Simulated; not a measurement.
How long does CCSD(T) take for AlBPN?

AlBPN (SMILES [Al][B][N][P]) has 4 atoms, and is taken here as neutral and with spin multiplicity 3, which need not be its ground state. A run at the CCSD(T)/def2-TZVPP level (146 basis functions) needed 25 s, on 2 threads of an Arm Neoverse V1. Every run below took under a minute.

Neighbour distances: P–N 1.60 Å, Al–B 2.19 Å, B–N 1.29 Å. Single points, run with an electronic-structure code. Settings: unrestricted. Each one ran with 2 threads of an Arm Neoverse V1.

Method   Basis                       Energy (hartree)  Correlation energy (hartree)  Dipole (D)  Wall time  Notes
PBE0     def2-TZVPD (160 functions)  −663.02421        –                             1.26        7.8 s      also forces
CCSD(T)  def2-TZVPP (146 functions)  −662.29401        −0.48632                      –           25 s       12 frozen orbitals

No ratio is drawn from the two times, since the runs differ in settings. ⟨S²⟩ of the unrestricted determinant reaches 2.31, against 2.00 for a pure spin state. The T1 diagnostic reaches 0.057, so coupled cluster is less dependable here than usual.

Another geometry was used too. Neighbour distances: P–N 1.57 Å, Al–B 2.04 Å, B–N 1.30 Å. Single point, computed with an electronic-structure code. Settings: def2-SVP (64 functions); unrestricted; no search from other starts. r²SCAN-D4 took 2.2 s on 2 threads of an Arm Neoverse V1. Result: energy −662.96714 hartree.

The CCSD(T)/def2-TZVPP run was launched with:
    dft run input.yaml --threads 2 --pin off --max-ram 4350MiB --events-out events.jsonl --progress --plain --runs-dir runs

Times are wall-clock times, each measured once on a host shared with other jobs, which makes it rough. The times of the program are those of a development build of December 2026. Unless noted, its times include a search for a lower state from other starts. Results belong to these settings; their convergence is not shown here.
